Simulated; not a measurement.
# Timings for Ga3H2: PBE, PBE0 and more

Ga3H2 has 5 atoms, and is taken here with a charge of +1 and with spin multiplicity 3, which need not be its ground state. A run at the PBE0-D4/def2-TZVP level (156 basis functions) needed 6.0 s, on 4 threads of an Arm Neoverse V2. Every run below took under ten seconds.

Neighbour distances: Ga–Ga 2.43 to 2.72 Å, Ga–H 1.59 Å. Single points, run with an electronic-structure code. Settings: def2-TZVP (156 functions); unrestricted; no search from other starts. Hardware for each run: 4 threads of an Arm Neoverse V2.
- PBE-D4 (started from an earlier run): 2.3 s; energy −5774.58708 hartree
- r²SCAN-D4 (started from an earlier run): 8.0 s; energy −5775.41911 hartree
- PBE0-D4: 6.0 s; energy −5774.69419 hartree

No ratio to PBE-D4 is drawn for r²SCAN-D4 or PBE0-D4, because of different settings or a start from an earlier run.

The PBE0-D4 run was launched with `dft run in.yaml --threads 4 --pin off --events-out ev --progress --plain --max-ram 3916MiB`.

Each time is the wall time of a single run on a host shared with other jobs, which makes it rough. The times of the program are those of a development build of December 2026. The results hold for the settings shown, and need not be converged.
